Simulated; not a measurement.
# CuSiPH4 at 3 levels of theory: results, times and hardware

CuSiPH4 has 7 atoms, and is taken here as neutral and with spin multiplicity 1. A run at the CCSD(T)/def2-TZVP level (143 basis functions) finished in 2.5 min, on 1 thread of an AMD EPYC (Zen 3). Every run below took under five minutes.

Neighbour distances include: Cu–P 2.27 Å, Cu–Si 2.16 Å, Si–P 2.20 Å, Cu–H 1.51 Å. Single points, computed with an electronic-structure code. Each run used 1 thread of an AMD EPYC (Zen 3).

| Method | Basis | Energy (hartree) | Correlation energy (hartree) | HOMO–LUMO gap (eV) | Dipole (D) | Wall time | Notes |
| --- | --- | --- | --- | --- | --- | --- | --- |
| PBE0 | def2-TZVPD (170 functions) | −2273.27109 | – | 4.17 | 0.60 | 25 s | also forces |
| CCSD(T) | def2-TZVP (143 functions) | −2271.85161 | −0.97033 | – | – | 2.5 min | 15 frozen orbitals |

No cost ratio is given, since the runs differ in settings.

Another geometry was used too. Neighbour distances include: Cu–P 2.32 Å, Cu–Si 2.32 Å, Si–P 2.21 Å, Cu–H 1.56 Å. Single point, run with an electronic-structure code. Settings: def2-SVP (87 functions); no search from other starts. r²SCAN-D4 took 7.5 s on 1 thread of an AMD EPYC (Zen 3). Result: energy −2273.22452 hartree.

The CCSD(T)/def2-TZVP run was launched with `dft run input.yaml --threads 1 --pin off --max-ram 2610MiB --events-out events.jsonl --progress --plain --runs-dir runs`.

Times are wall-clock times, each measured once on a host shared with other jobs, which makes it rough. The times of the program are those of a development build of December 2026. Unless noted, its times include a search for a lower state from other starts. Results belong to these settings; their convergence is not shown here.
